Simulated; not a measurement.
What PBEsol and HSE06 cost for MoAl31As32

The system is a supercell of composition MoAl31As32. A run at the HSE06 level (64 atoms, 1×1×1 shifted k mesh) needed 1.8 min, on one NVIDIA GB300 GPU and 8 threads of an Arm Neoverse V2.

Cell: 64 atoms, edges of 11.348 Å, angles of 90°, 22.83 Å³ per atom. Single point with forces, populations and analysis of states, run with an electronic-structure code. Settings: plane waves to 420 eV with PAW; a 1×1×1 shifted k mesh; spin-polarised; symmetry off. HSE06 took 1.8 min on one NVIDIA GB300 GPU and 8 threads of an Arm Neoverse V2. Result: largest force 0.408 eV/Å.

At one k point in this cell, the results of HSE06 may be off.

Starting cell: 64 atoms, edges of 11.348 Å, angles of 90°, 22.83 Å³ per atom. Its atoms' positions may differ from those above. Relaxation of the atoms, computed with an electronic-structure code. Further output: populations. Settings: plane waves to 420 eV with PAW; a 1×1×1 shifted k mesh; spin-polarised; symmetry off. PBEsol took 12 s on one NVIDIA GB300 GPU and 8 threads of an Arm Neoverse V2. Result: gap 0.08 eV, net moment 1.00 μB.

The HSE06 run was launched with:
    dft run in.yaml --threads 8 --pin off --max-ram 118750MiB --runs-dir r --events-out ev --progress --plain --backend cuda --devices 0,

Each time is the wall time of a single run on a shared host, where other jobs can slow it. Other jobs may have used the GPU too. The times of the program are those of a development build of December 2026. With spin, its times can include a search for a lower state. Gaps lie between the cell's highest filled and lowest empty level on the k mesh. The results hold for the settings shown, and need not be converged.
